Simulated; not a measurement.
Timings for SiPF2: r²SCAN and PBE0

SiPF2 (SMILES F[Si](F)=[P-]) has 4 atoms, and is taken here with a charge of −1 and with spin multiplicity 3, which need not be its ground state. A run at the PBE0/def2-TZVPD level (166 basis functions) finished in 14 s, on 1 thread of an Intel Xeon 6975P-C (Granite Rapids).

Neighbour distances: Si–P 1.99 Å, Si–F 1.67 Å. Single point, computed with an electronic-structure code. Settings: def2-TZVPD (166 functions); unrestricted. PBE0 took 14 s on 1 thread of an Intel Xeon 6975P-C (Granite Rapids). Result: energy −830.26197 hartree.

Another geometry was used too. Neighbour distances: Si–P 2.02 Å, Si–F 1.65 Å. Single point, computed with an electronic-structure code. Settings: def2-SVPD (94 functions); unrestricted; no search from other starts. r²SCAN-D4 took 2.7 s on 1 thread of an Intel Xeon 6975P-C (Granite Rapids). Result: energy −830.10916 hartree.

The highest filled level lies above zero in at least one run, where the extra charge is then held only by the finite basis.

The PBE0/def2-TZVPD run was launched with:
    dft run input.yaml --threads 1 --pin off --max-ram 2610MiB --events-out events.jsonl --progress --plain --runs-dir runs

Each time is the wall time of a single run on a shared host, where other jobs can slow it. The times of the program are those of a development build of December 2026. Unless noted, its times include a search for a lower state from other starts. Results belong to these settings; their convergence is not shown here.
